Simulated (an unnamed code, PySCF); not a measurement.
# C6H4O3: results and run times by method

C6H4O3 (SMILES O=Cc1ccc(C=O)o1) has 13 atoms, and is taken here as neutral and with spin multiplicity 1. A run at the CCSD(T)/def2-SVP level (146 basis functions) needed 2.5 min in the unnamed code, on 2 threads of an Arm Neoverse N1.

Neighbour distances: C–O 1.21 to 1.36 Å, C–C 1.38 to 1.46 Å, C–H 1.09 to 1.12 Å. Single points, computed with the unnamed code. Each run used 2 threads of an Arm Neoverse N1.

| Method | Basis | Energy (hartree) | Correlation energy (hartree) | Wall time | Notes |
| --- | --- | --- | --- | --- | --- |
| MP2 | def2-TZVPP (335 functions) | −455.87323 | −1.61648 | 38 s | 9 frozen orbitals |
| CCSD(T) | def2-SVP (146 functions) | −455.12349 | −1.39346 | 2.5 min | 9 frozen orbitals |

No cost ratio is given, since the runs differ in settings.

Another geometry was used too. Neighbour distances: C–O 1.21 to 1.35 Å, C–C 1.38 to 1.46 Å, C–H 1.09 to 1.12 Å. NMR calculation, computed with PySCF 2.14.0 (with in-house routines). Settings: pcSseg-1 (173 functions); density fitting; B97-2. Result: mean C shielding 32.7 ppm, mean H shielding 22.75 ppm, HOMO–LUMO gap 4.66 eV.

Another geometry was used too. Neighbour distances: C–O 1.20 to 1.34 Å, C–C 1.39 to 1.46 Å, C–H 1.07 to 1.11 Å. Single point, computed with the unnamed code. Settings: def2-SVP (146 functions); no search from other starts. r²SCAN-D4 took 1.8 s on 4 threads of an Arm Neoverse V1. Result: energy −456.09518 hartree.

The CCSD(T)/def2-SVP run was launched with `dft run input.yaml --threads 2 --pin off --max-ram 5220MiB --events-out events.jsonl --progress --plain --runs-dir runs`.

Each time is the wall time of a single run on a shared host, where other jobs can slow it. The unnamed code was a development build of December 2026, and later builds may differ in speed. Unless noted, its times include a search for a lower state from other starts. Results belong to these settings; their convergence is not shown here.
